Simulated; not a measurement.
# Timings for C4H7Li: HF and r²SCAN

C4H7Li has 12 atoms, and is taken here as neutral and with spin multiplicity 1. A run at the r²SCAN-D4/def2-SVP level (100 basis functions) finished in 1.9 s, on 2 threads of an Arm Neoverse V2.

Neighbour distances: C–C 1.34 to 1.51 Å, Li–C 1.94 to 2.24 Å, C–H 1.08 to 1.09 Å. Single points, computed with an electronic-structure code. Hardware for each run: 2 threads of an Arm Neoverse V2.
- r²SCAN-D4 (def2-SVP, 100 functions; no search from other starts): 1.9 s; energy −163.89612 hartree
- HF (STO-3G, 32 functions): 0.12 s; energy −160.96403 hartree

No ratio is drawn from the two times, since the runs differ in settings.

The r²SCAN-D4/def2-SVP run was launched with `dft run input.yaml --threads 2 --pin off --max-ram 4350MiB --events-out events.jsonl --progress --plain --runs-dir runs`.

Times are wall-clock times, each measured once on a shared host, where other jobs can slow it. The times of the program are those of a development build of December 2026. Unless noted, its times include a search for a lower state from other starts. Results belong to these settings; their convergence is not shown here.
